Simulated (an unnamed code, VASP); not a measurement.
# What r²SCAN cost for NaNbSe3

The system is a crystal of composition NaNbSe3. A relaxation of cell and atoms at the r²SCAN+rVV10 level (10 atoms, 4×4×4 k mesh) needed 32 min in VASP, with 1 MPI rank on an AMD EPYC (Zen 5).

Starting cell: 10 atoms, space group Pm-3m, edges of 7.118 Å, angles of 60°, 25.50 Å³ per atom. Relaxation of cell and atoms, computed with VASP 6.6.1. Settings: plane waves to 550 eV with PAW (Na_pv, Nb_sv, Se); a 4×4×4 k mesh; no spin polarisation. r²SCAN+rVV10 took 32 min with 1 MPI rank on an AMD EPYC (Zen 5). Result: relaxed volume 25.88 Å³/atom, gap 0.07 eV.

The time of r²SCAN+rVV10 includes a first relaxation with PBE, which took 4.1 min.

Starting cell: 10 atoms, space group Fm-3m, edges of 7.057 Å, angles of 60°, 24.85 Å³ per atom. Relaxation of cell and atoms, run with the unnamed code. Settings: plane waves to 420 eV with PAW; a 4×4×4 k mesh; no spin polarisation; PBEsol. Result: relaxed volume 25.50 Å³/atom, gap 0.07 eV.

Each step of the r²SCAN+rVV10 run was launched with `mpirun -np 1 vasp_std > vasp.out`.

Times are wall-clock times, each measured once on a shared host, where other jobs can slow it. The unnamed code was a development build of December 2026. Gaps are read on the k mesh, which can miss the band edges. Results belong to these settings; their convergence is not shown here.
